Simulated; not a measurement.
# CH5NaSi at 2 levels of theory: results, times and hardware

CH5NaSi (SMILES C[SiH2][Na]) has 8 atoms, and is taken here as neutral and with spin multiplicity 3, which need not be its ground state. A run at the PBE0/def2-TZVPD level (160 basis functions) took 17 s, on 1 thread of an Arm Neoverse V2. Every run below took under a minute.

Neighbour distances: Na–Si 2.78 Å, Si–C 1.92 Å, Si–H 1.52 Å, C–H 1.10 Å. Single point, computed with an electronic-structure code. Settings: def2-TZVPD (160 functions); unrestricted. PBE0 took 17 s on 1 thread of an Arm Neoverse V2. Result: energy −492.55115 hartree.

Another geometry was used too. Neighbour distances: Na–Si 2.75 Å, Si–C 1.91 Å, Si–H 1.48 Å, C–H 1.09 Å. Single point, run with an electronic-structure code. Settings: def2-SVP (72 functions); unrestricted; no search from other starts. r²SCAN-D4 took 4.2 s on 1 thread of an Arm Neoverse V2. Result: energy −492.53362 hartree.

The PBE0/def2-TZVPD run was launched with `dft run input.yaml --threads 1 --pin off --max-ram 2610MiB --events-out events.jsonl --progress --plain --runs-dir runs`.

Times are wall-clock times, each measured once on a shared host, where other jobs can slow it. The times of the program are those of a development build of December 2026. Unless noted, its times include a search for a lower state from other starts. The results hold for the settings shown, and need not be converged.
